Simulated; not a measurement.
# BSiNH2ClF: results and run times by method

BSiNH2ClF (SMILES F[SiH]=NBCl) has 7 atoms, and is taken here as neutral and with spin multiplicity 1. A run at the r²SCAN-D4/def2-SVP level (88 basis functions) needed 2.2 s, on 1 thread of an Arm Neoverse V2.

Neighbour distances include: Si–F 1.60 Å, B–Cl 1.73 Å, Si–N 1.61 Å, B–N 1.39 Å. Single points, computed with an electronic-structure code. Hardware for each run: 1 thread of an Arm Neoverse V2.
- r²SCAN-D4 (def2-SVP, 88 functions; no search from other starts): 2.2 s; energy −929.91155 hartree
- HF (STO-3G, 35 functions): 0.18 s; energy −917.51711 hartree

No ratio is drawn from the two times, since the runs differ in settings.

The r²SCAN-D4/def2-SVP run was launched with `dft run input.yaml --threads 1 --pin off --max-ram 2610MiB --events-out events.jsonl --progress --plain --runs-dir runs`.

Times are wall-clock times, each measured once on a host shared with other jobs, which makes it rough. The program was a development build of December 2026, and later builds may differ in speed. Unless noted, its times include a search for a lower state from other starts. Results belong to these settings; their convergence is not shown here.
